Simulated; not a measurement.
# How long does r²SCAN take for CHFInSi?

CHFInSi (SMILES C#[Si][In][F]) has 5 atoms, and is taken here as neutral and with spin multiplicity 2. A run at the r²SCAN-D4/def2-SVP level (77 basis functions) needed 4.8 s, on 1 thread of an Intel Xeon Platinum 8375C (Ice Lake). Every run below took under a minute.

Neighbour distances: In–Si 3.02 Å, In–F 2.08 Å, Si–C 1.73 Å, C–H 1.07 Å. Single points, run with an electronic-structure code. Settings: unrestricted. Each one ran with 1 thread of an Intel Xeon Platinum 8375C (Ice Lake).
- r²SCAN-D4 (def2-SVP, 77 functions; no search from other starts; core potential): 4.8 s; energy −617.85121 hartree
- HF (STO-3G, 47 functions): 12 s; energy −6104.29509 hartree

No ratio is drawn from the two times, since the runs differ in settings. ⟨S²⟩ of the unrestricted determinant reaches 1.48, against 0.75 for a pure spin state.

The r²SCAN-D4/def2-SVP run was launched with `dft run input.yaml --threads 1 --pin off --max-ram 2610MiB --events-out events.jsonl --progress --plain --runs-dir runs`.

Each time is the wall time of a single run on a shared host, where other jobs can slow it. The times of the program are those of a development build of December 2026. Unless noted, its times include a search for a lower state from other starts. Results belong to these settings; their convergence is not shown here.
